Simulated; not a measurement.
# Timings for MnAl47N48: PBE, HSE06 and more

The system is a supercell of composition MnAl47N48 with a charge of +1 per cell. A run at the HSE06 level (96 atoms, 1×1×1 shifted k mesh) finished in 31 s, on one NVIDIA GB200 GPU and 8 threads of an Arm Neoverse V2. Every run below took under a minute.

Cell: 96 atoms, edges of 9.341, 10.787 and 9.967 Å, angles of 90°, 10.46 Å³ per atom. Single points with forces, populations and analysis of states, computed with an electronic-structure code. Settings: a 1×1×1 shifted k mesh; spin-polarised; symmetry off.

| Method | Basis | Gap (eV) | Largest force (eV/Å) | Net moment (μB) | Wall time | Hardware |
| --- | --- | --- | --- | --- | --- | --- |
| PBE | PAW, 420 eV | 0.30 | 0.212 | 3.00 | 8.3 s | 1 × NVIDIA H100 + 4 threads, AMD EPYC 7R13 (Zen 3) |
| r²SCAN | PAW, 500 eV | 0.68 | 0.393 | 3.00 | 16 s | 1 × NVIDIA H100 + 4 threads, AMD EPYC 7R13 (Zen 3) |
| HSE06 | PAW, 420 eV | 1.92 | 0.350 | 3.00 | 31 s | 1 × NVIDIA GB200 + 8 threads, Arm Neoverse V2 |

No ratio to PBE is drawn for r²SCAN or HSE06, since the runs differ in hardware or settings. From PBE to HSE06 the gap goes from 0.30 to 1.92 eV.

The HSE06 run was launched with `dft run in.yaml --threads 8 --pin off --max-ram 118750MiB --runs-dir r --events-out ev --progress --plain --backend cuda --devices 0, --max-vram 170GiB`.

Times are wall-clock times, each measured once on a shared host, where other jobs can slow it. Other jobs may have used the GPU too. The times of the program are those of a development build of December 2026. With spin, its times can include a search for a lower state. Gaps lie between the cell's highest filled and lowest empty level on the k mesh. The results hold for the settings shown, and need not be converged.
